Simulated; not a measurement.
# Mg3BSn3N at 2 levels of theory: results, times and hardware

The system is a crystal of composition Mg3BSn3N. A run at the r²SCAN level (8 atoms, 8×8×4 k mesh) took 66 s, on 1 thread of an Intel Xeon Platinum 8259CL (Cascade Lake). Every run below took under five minutes.

Cell: 8 atoms, space group P4mm, edges of 4.263, 4.263 and 9.126 Å, angles of 90°, 20.73 Å³ per atom. Single points with forces and stress, run with an electronic-structure code. Settings: no spin polarisation. Each one ran with 1 thread of an Intel Xeon Platinum 8259CL (Cascade Lake).
- PBE (plane waves to 420 eV with PAW; 6×6×4 mesh): 24 s; no gap, pressure 0.0 GPa, largest force 0.157 eV/Å
- r²SCAN (plane waves to 500 eV with PAW; 8×8×4 mesh): 66 s; no gap, pressure −1.5 GPa, largest force 0.303 eV/Å

No ratio is drawn from the two times, since the runs differ in settings.

The r²SCAN run was launched with `dft run input.yaml --threads 1 --pin off --max-ram 2560MiB --backend cpu --events-out ev --progress --plain --runs-dir out`.

Each time is the wall time of a single run on a host shared with other jobs, which makes it rough. The times of the program are those of a development build of December 2026. The results hold for the settings shown, and need not be converged.
